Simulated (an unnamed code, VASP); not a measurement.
# What r²SCAN cost for Rh3SbN4

The system is a crystal of composition Rh3SbN4. A relaxation of cell and atoms at the r²SCAN+rVV10 level (8 atoms, 4×4×4 k mesh) took 35 min in VASP, with 1 MPI rank on an AMD EPYC (Zen 5).

Starting cell: 8 atoms, space group P-43m, edges of 5.143 Å, angles of 90°, 17.01 Å³ per atom. Relaxation of cell and atoms, run with VASP 6.6.1. Settings: plane waves to 660 eV with PAW (N, Rh_pv, Sb); a 4×4×4 k mesh; no spin polarisation. r²SCAN+rVV10 took 35 min with 1 MPI rank on an AMD EPYC (Zen 5). Result: relaxed volume 17.15 Å³/atom, no gap.

The time of r²SCAN+rVV10 includes a first relaxation with PBE, which took 4.5 min.

Starting cell: 8 atoms, space group P1, edges of 4.739, 4.758 and 4.603 Å, angles of 88.7°, 90° and 91.5°, 12.97 Å³ per atom. Relaxation of cell and atoms, computed with the unnamed code. Settings: plane waves to 420 eV with PAW; a 4×4×4 k mesh; no spin polarisation; PBEsol. Result: relaxed volume 12.46 Å³/atom, no gap.

Each step of the r²SCAN+rVV10 run was launched with `mpirun -np 1 vasp_std > vasp.out`.

Each time is the wall time of a single run on a host shared with other jobs, which makes it rough. The results hold for the settings shown, and need not be converged.
